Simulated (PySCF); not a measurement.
# What TPSS and PBE0 cost for C3H6NO

C3H6NO (SMILES [CH2-]N(C)C=O) has 11 atoms, and is taken here with a charge of −1 and with spin multiplicity 1. A run at the PBE0-D3(BJ)/def2-TZVPP level (239 basis functions) took 8.1 s in PySCF, on 1 thread of an AMD EPYC 7B13 (Zen 3).

Neighbour distances: C–O 1.24 Å, C–N 1.34 to 1.46 Å, C–H 1.10 to 1.12 Å. Single points, run with PySCF 2.14.0 (with in-house routines). Settings: density fitting. Hardware for each run: 1 thread of an AMD EPYC 7B13 (Zen 3).

| Method | Basis | Energy (hartree) | HOMO–LUMO gap (eV) | Wall time |
| --- | --- | --- | --- | --- |
| TPSS-D3(BJ) | ma-def2-TZVP (211 functions) | −248.01815 | 1.44 | 29 s |
| HSE06 | ma-def2-TZVP (211 functions) | −247.70016 | 2.04 | 20 s |
| PBE0-D3(BJ) | def2-TZVPP (239 functions) | −247.67987 | 4.54 | 8.1 s |

No ratio to TPSS-D3(BJ)/ma-def2-TZVP is drawn for HSE06/ma-def2-TZVP or PBE0-D3(BJ)/def2-TZVPP, since the runs differ in settings. The highest filled level lies above zero in at least one run, where the extra charge is then held only by the finite basis.

Each time is the wall time of a single run on a host shared with other jobs, which makes it rough. The results hold for the settings shown, and need not be converged.
